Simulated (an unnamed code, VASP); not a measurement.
# The cost of calculations on ZrMn2

The system is a crystal of composition ZrMn2. A run at the r²SCAN level (12 atoms, 8×8×4 k mesh) took 62 min in VASP, with 1 MPI rank on an Intel Xeon.

Starting cell: 12 atoms, space group P6_3/mmc, edges of 4.929, 4.929 and 8.213 Å, angles of 90°, 90° and 120°, 14.40 Å³ per atom. Relaxation of cell and atoms, run with the unnamed code. Further output: populations. Settings: plane waves to 420 eV with PAW; a 12×12×6 k mesh; spin-polarised; PBE. Result: relaxed volume 14.37 Å³/atom, no gap, net moment 5.04 μB.

Another cell: 12 atoms, space group P6_3/mmc, edges of 4.901, 4.901 and 8.059 Å, angles of 90°, 90° and 120°, 13.97 Å³ per atom. Single point with forces and stress, computed with VASP 6.6.1. Settings: plane waves to 520 eV with PAW (Mn_pv, Zr_sv); an 8×8×4 k mesh; no spin polarisation. r²SCAN took 62 min with 1 MPI rank on an Intel Xeon. Result: no gap, pressure 0.6 GPa, largest force 0.346 eV/Å.

The time of r²SCAN includes a first step with PBE, which took 22 min.

Each step of the r²SCAN run was launched with `mpirun -np 1 vasp_std > vasp.out`.

Times are wall-clock times, each measured once on a shared host, where other jobs can slow it. The unnamed code was a development build of December 2026. The results hold for the settings shown, and need not be converged.
